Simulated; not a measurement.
# What r²SCAN and CCSD(T) cost for C4H5BrF2

C4H5BrF2 (SMILES C=C(F)C(F)CBr) has 12 atoms, and is taken here as neutral and with spin multiplicity 1. A run at the CCSD(T)/def2-SVP level (141 basis functions) took 45 s, on 4 threads of an Arm Neoverse V1. Every run below took under a minute.

Neighbour distances: C–Br 1.96 Å, C–F 1.35 to 1.37 Å, C–C 1.33 to 1.52 Å, C–H 1.09 to 1.11 Å. Single points, run with an electronic-structure code. Each run used 4 threads of an Arm Neoverse V1.
- MP2 (def2-TZVPP, 304 functions; 15 frozen orbitals): 9.0 s; energy −2927.21657 hartree, correlation energy −1.42375 hartree
- CCSD(T) (def2-SVP, 141 functions; 15 frozen orbitals): 45 s; energy −2926.26271 hartree, correlation energy −1.20969 hartree

No cost ratio is given, since the runs differ in settings.

Another geometry was used too. Neighbour distances: C–Br 1.95 Å, C–F 1.35 to 1.37 Å, C–C 1.32 to 1.52 Å, C–H 1.07 to 1.10 Å. Single point, computed with an electronic-structure code. Settings: def2-SVP (141 functions); no search from other starts. r²SCAN-D4 took 2.2 s on 4 threads of an Arm Neoverse V1. Result: energy −2928.47864 hartree.

The CCSD(T)/def2-SVP run was launched with `dft run input.yaml --threads 4 --pin off --max-ram 7830MiB --events-out events.jsonl --progress --plain --runs-dir runs`.

Times are wall-clock times, each measured once on a host shared with other jobs, which makes it rough. The times of the program are those of a development build of December 2026. Unless noted, its times include a search for a lower state from other starts. Results belong to these settings; their convergence is not shown here.
